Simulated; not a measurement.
# BeBiNI2 at 2 levels of theory: results, times and hardware

The system is a crystal of composition BeBiNI2. A run at the r²SCAN level (10 atoms, 8×8×2 k mesh) needed 60 s, on 1 thread of an Intel Xeon 6975P-C (Granite Rapids).

Cell: 10 atoms, space group P-4m2, edges of 3.998, 3.998 and 20.116 Å, angles of 90°, 32.16 Å³ per atom. Single points with forces and stress, run with an electronic-structure code. Settings: no spin polarisation. Hardware for each run: 1 thread of an Intel Xeon 6975P-C (Granite Rapids).
- PBE (plane waves to 420 eV with PAW; 6×6×1 mesh): 11 s; no gap, pressure 0.0 GPa, largest force 0.009 eV/Å
- r²SCAN (plane waves to 500 eV with PAW; 8×8×2 mesh): 60 s; gap 0.12 eV, pressure −1.0 GPa, largest force 0.382 eV/Å

No ratio is drawn from the two times, since the runs differ in settings.

The r²SCAN run was launched with `dft run input.yaml --threads 1 --pin off --max-ram 2560MiB --backend cpu --events-out ev --progress --plain --runs-dir out`.

Each time is the wall time of a single run on a host shared with other jobs, which makes it rough. The times of the program are those of a development build of December 2026. Gaps are read on the k mesh, which can miss the band edges. Results belong to these settings; their convergence is not shown here.
